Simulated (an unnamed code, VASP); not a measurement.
# Ti2AlSn at 2 levels of theory: results, times and hardware

The system is a crystal of composition Ti2AlSn. A relaxation of cell and atoms at the r²SCAN level (8 atoms, 6×6×2 k mesh) finished in 1.8 min in the unnamed code, on 2 threads of an Arm Neoverse V2.

Starting cell: 8 atoms, space group P6_3/mmc, edges of 3.302, 3.302 and 14.828 Å, angles of 90°, 90° and 120°, 17.50 Å³ per atom. Relaxation of cell and atoms, run with the unnamed code. Settings: plane waves to 500 eV with PAW; a 6×6×2 k mesh; no spin polarisation. r²SCAN took 1.8 min on 2 threads of an Arm Neoverse V2. Result: relaxed volume 18.28 Å³/atom, no gap.

Starting cell: 8 atoms, space group P6_3/mmc, edges of 3.009, 3.009 and 18.344 Å, angles of 90°, 90° and 120°, 17.97 Å³ per atom. Relaxation of cell and atoms, computed with VASP 6.6.1. Settings: plane waves to 500 eV with PAW (Al, Sn_d, Ti_sv); a 12×12×2 k mesh; no spin polarisation; PBEsol with 1 MPI rank on an AMD EPYC (Zen 5). Result: relaxed volume 17.97 Å³/atom, no gap.

The r²SCAN run was launched with `dft run input.yaml --threads 2 --pin off --max-ram 5120MiB --backend cpu --events-out ev --progress --plain --runs-dir out`.

Times are wall-clock times, each measured once on a shared host, where other jobs can slow it. The times of the unnamed code are those of a development build of December 2026. The results hold for the settings shown, and need not be converged.
